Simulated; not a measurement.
Timings for CH5InOTe: CAM-B3LYP and PBE0

CH5InOTe has 9 atoms, and is taken here as neutral and with spin multiplicity 1. A geometry optimisation at the PBE0-D4/def2-SVP level (105 basis functions) needed 30 s, on 1 thread of an AMD EPYC 9R45 (Zen 5).

Neighbour distances at the start include: In–Te 3.42 Å, C–Te 2.20 Å, In–O 2.03 Å, In–C 2.18 Å. Geometry optimisations, computed with an electronic-structure code. Settings: def2-SVP (105 functions); core potential.

Method        Energy (hartree)  Dipole (D)  Wall time  Hardware
CAM-B3LYP-D4  −574.29738        2.24        81 s       1 thread, Arm Neoverse V2
PBE0-D4       −574.25767        2.43        30 s       1 thread, AMD EPYC 9R45 (Zen 5)

No cost ratio is given, since the runs differ in hardware.

The PBE0-D4 run was launched with:
    dft run input.yaml --threads 1 --pin off --max-ram 2560MiB --backend cpu --events-out ev --progress --plain --runs-dir out

Times are wall-clock times, each measured once on a host shared with other jobs, which makes it rough. The program was a development build of December 2026, and later builds may differ in speed. Unless noted, its times include a search for a lower state from other starts. Results belong to these settings; their convergence is not shown here.
